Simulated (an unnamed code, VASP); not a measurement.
# The cost of calculations on LaBr3

The system is a crystal of composition LaBr3. A relaxation of cell and atoms at the r²SCAN+rVV10 level (8 atoms, 4×4×4 k mesh) needed 62 s in the unnamed code, on 4 threads of an Intel Xeon Platinum 8175M (Skylake).

Starting cell: 8 atoms, space group R-3c, edges of 7.847 Å, angles of 53.8°, 36.56 Å³ per atom. Relaxation of cell and atoms, computed with the unnamed code. Settings: plane waves to 500 eV with PAW; a 4×4×4 k mesh; no spin polarisation. r²SCAN+rVV10 took 62 s on 4 threads of an Intel Xeon Platinum 8175M (Skylake). Result: relaxed volume 36.47 Å³/atom, gap 4.23 eV.

The cell is the same as at the start above. Single point with forces and stress, computed with VASP 6.6.1. Settings: plane waves to 500 eV with PAW (Br, La); a 4×4×4 k mesh; no spin polarisation; PBEsol. Result: gap 3.88 eV, pressure 0.0 GPa.

The r²SCAN+rVV10 run was launched with `dft run input.yaml --threads 4 --pin off --max-ram 4608MiB --backend cpu --events-out ev --progress --plain --runs-dir out`.

Times are wall-clock times, each measured once on a host shared with other jobs, which makes it rough. The times of the unnamed code are those of a development build of December 2026. Gaps are read on the k mesh, which can miss the band edges. Results belong to these settings; their convergence is not shown here.
